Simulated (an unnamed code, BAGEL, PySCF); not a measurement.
GeH3SCl at 5 levels of theory: results, times and hardware

GeH3SCl (SMILES [SH][GeH2][Cl]) has 6 atoms, and is taken here as neutral and with spin multiplicity 1. A run at the CCSD(T)/pc-1 level (78 basis functions) took 2.5 min in PySCF, on 1 thread of an Arm Neoverse V1.

Neighbour distances: Ge–Cl 2.16 Å, Ge–S 2.21 Å, Ge–H 1.53 Å, S–H 1.34 Å. The geometry need not be a minimum. Single points, computed with PySCF 2.14.0. Each run used 1 thread of an Arm Neoverse V1.

Method   Basis                         Energy (hartree)  Correlation energy (hartree)  Wall time  Notes
MP2      ANO-RCC-VTZP (153 functions)  −2959.36611       −0.87873                      69 s       19 frozen orbitals; sfX2C
CCSD(T)  pc-1 (78 functions)           −2934.51437       −0.44870                      2.5 min

No cost ratio is given, since the runs differ in settings.

The geometry is the same as above. Single points, run with BAGEL 1.2.2. Settings: aug-cc-pVDZ (117 functions); density fitting with qzvpp-jkfit. Each run used 1 thread of an Arm Neoverse N1.

Method  Energy (hartree)  HOMO–LUMO gap (eV)  Dipole (D)  Wall time
HF      −2934.19249       11.65               1.84        5.1 s
B3LYP   −2937.31869       6.44                1.69        18 s

With matching settings and hardware, B3LYP took about 3.5 times as long as HF.

Neighbour distances at the start: Ge–Cl 2.18 Å, Ge–S 2.21 Å, Ge–H 1.55 to 1.57 Å, S–H 1.44 Å. Geometry optimisation, run with the unnamed code. Settings: def2-SVP (83 functions), revPBE-D4 on 1 thread of an Arm Neoverse V2. Result: energy −2936.42094 hartree, dipole 1.63 D.

The CCSD(T)/pc-1 run was launched with:
    OMP_NUM_THREADS=1 python run.py

Each time is the wall time of a single run on a shared host, where other jobs can slow it. The unnamed code was a development build of December 2026. The results hold for the settings shown, and need not be converged.
